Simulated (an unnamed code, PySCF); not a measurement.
# The cost of calculations on C4H11PS

C4H11PS (SMILES CC(C)[PH](C)=S) has 17 atoms, and is taken here as neutral and with spin multiplicity 1. A run at the CCSD(T)/def2-SVP level (147 basis functions) took 27 s in the unnamed code, on 4 threads of an Arm Neoverse V1.

Neighbour distances include: P–S 1.95 Å, C–P 1.83 to 1.86 Å, C–C 1.53 Å, P–H 1.43 Å. Single points, computed with the unnamed code. Hardware for each run: 4 threads of an Arm Neoverse V1.

| Method | Basis | Energy (hartree) | Correlation energy (hartree) | Wall time | Notes |
| --- | --- | --- | --- | --- | --- |
| MP2 | def2-TZVPP (362 functions) | −897.30923 | −1.04640 | 11 s | 14 frozen orbitals |
| CCSD(T) | def2-SVP (147 functions) | −896.76834 | −0.94433 | 27 s | 14 frozen orbitals |

No cost ratio is given, since the runs differ in settings.

Another geometry was used too. Neighbour distances include: P–S 1.93 Å, C–P 1.83 to 1.86 Å, C–C 1.52 Å, P–H 1.40 Å. NMR calculation with field gradients and fields on a grid, computed with PySCF 2.14.0 (with in-house routines). Settings: pcSseg-1 (171 functions); density fitting; PBE0. Result: mean C shielding 164.5 ppm, mean H shielding 29.89 ppm, HOMO–LUMO gap 7.15 eV.

Neighbour distances include: P–S 1.93 Å, C–P 1.83 to 1.86 Å, C–C 1.52 Å, P–H 1.40 Å. Single point, computed with the unnamed code. Settings: def2-SVP (147 functions); no search from other starts. r²SCAN-D4 took 2.2 s on 4 threads of an Arm Neoverse V1. Result: energy −898.12395 hartree.

The CCSD(T)/def2-SVP run was launched with `dft run input.yaml --threads 4 --pin off --max-ram 7830MiB --events-out events.jsonl --progress --plain --runs-dir runs`.

Times are wall-clock times, each measured once on a shared host, where other jobs can slow it. The times of the unnamed code are those of a development build of December 2026. Unless noted, its times include a search for a lower state from other starts. The results hold for the settings shown, and need not be converged.
